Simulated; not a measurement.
# How long does RPA@PBE take for B5P6H18?

B5P6H18 has 29 atoms, and is taken here with a charge of +1 and with spin multiplicity 1. A run at the RPA@PBE/def2-SVP level (268 basis functions) needed 19 s, on 4 threads of an Arm Neoverse V1, building on an earlier run. Every run below took under a minute.

Neighbour distances: B–P 1.94 to 1.99 Å, P–H 1.42 to 1.43 Å, B–H 1.22 to 1.23 Å. Single points, computed with an electronic-structure code. Settings: no search from other starts. Hardware for each run: 4 threads of an Arm Neoverse V1.
- PBE-D4 (def2-SVP, 268 functions; started from an earlier run): 8.0 s; energy −2181.23297 hartree, HOMO–LUMO gap 4.66 eV
- r²SCAN-D4 (def2-TZVP, 485 functions; started from an earlier run): 34 s; energy −2182.98581 hartree, HOMO–LUMO gap 4.92 eV
- HF (STO-3G, 97 functions): 1.1 s; energy −2154.00295 hartree, HOMO–LUMO gap 17.34 eV
- PBE0-D4 (def2-SVP, 268 functions; started from an earlier run): 16 s; energy −2181.47687 hartree, HOMO–LUMO gap 6.61 eV
- MP2 (def2-SVP, 268 functions; 35 frozen orbitals; started from an earlier run): 12 s; energy −2178.73043 hartree, correlation energy −1.25476 hartree
- RPA@PBE (def2-SVP, 268 functions; 35 frozen orbitals; started from an earlier run): 19 s; energy −2179.61661 hartree, correlation energy −2.24905 hartree

No ratio to PBE-D4/def2-SVP is drawn for the higher levels, because of different settings or a start from an earlier run.

The RPA@PBE/def2-SVP run was launched with `dft run in.yaml --threads 4 --pin off --events-out ev --progress --plain --max-ram 6963MiB`.

Times are wall-clock times, each measured once on a host shared with other jobs, which makes it rough. The times of the program are those of a development build of December 2026. Results belong to these settings; their convergence is not shown here.
